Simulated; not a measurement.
# How long does HSE06 take for B32SiN31?

The system is a supercell of composition B32SiN31 with a charge of +1 per cell. A run at the HSE06 level (64 atoms, 1×1×1 shifted k mesh) finished in 5.1 s, on one NVIDIA GB200 GPU and 8 threads of an Arm Neoverse V2. Every run below took under a minute.

Cell: 64 atoms, edges of 7.212 Å, angles of 90°, 5.86 Å³ per atom. Single point with forces, populations and analysis of states, computed with an electronic-structure code. Settings: plane waves to 420 eV with PAW; a 1×1×1 shifted k mesh; no spin polarisation; symmetry off. HSE06 took 5.1 s on one NVIDIA GB200 GPU and 8 threads of an Arm Neoverse V2. Result: gap 1.48 eV, largest force 0.713 eV/Å.

The forces show that the atoms are well away from equilibrium.

Starting cell: 64 atoms, edges of 7.212 Å, angles of 90°, 5.86 Å³ per atom. Its atoms' positions may differ from those above. Relaxation of the atoms, run with an electronic-structure code. Further output: populations. Settings: plane waves to 420 eV with PAW; a 1×1×1 shifted k mesh; no spin polarisation; symmetry off. PBEsol took 9.9 s on one NVIDIA GB200 GPU and 8 threads of an Arm Neoverse V2. Result: gap 0.55 eV.

The HSE06 run was launched with `dft run in.yaml --threads 8 --pin off --max-ram 118750MiB --runs-dir r --events-out ev --progress --plain --backend cuda --devices 0, --max-vram 170GiB`.

Each time is the wall time of a single run on a host shared with other jobs, which makes it rough. Other jobs may have used the GPU too. The times of the program are those of a development build of December 2026. Gaps lie between the cell's highest filled and lowest empty level on the k mesh. The 1×1×1 mesh is coarse, and a denser one would cost more. Results belong to these settings; their convergence is not shown here.
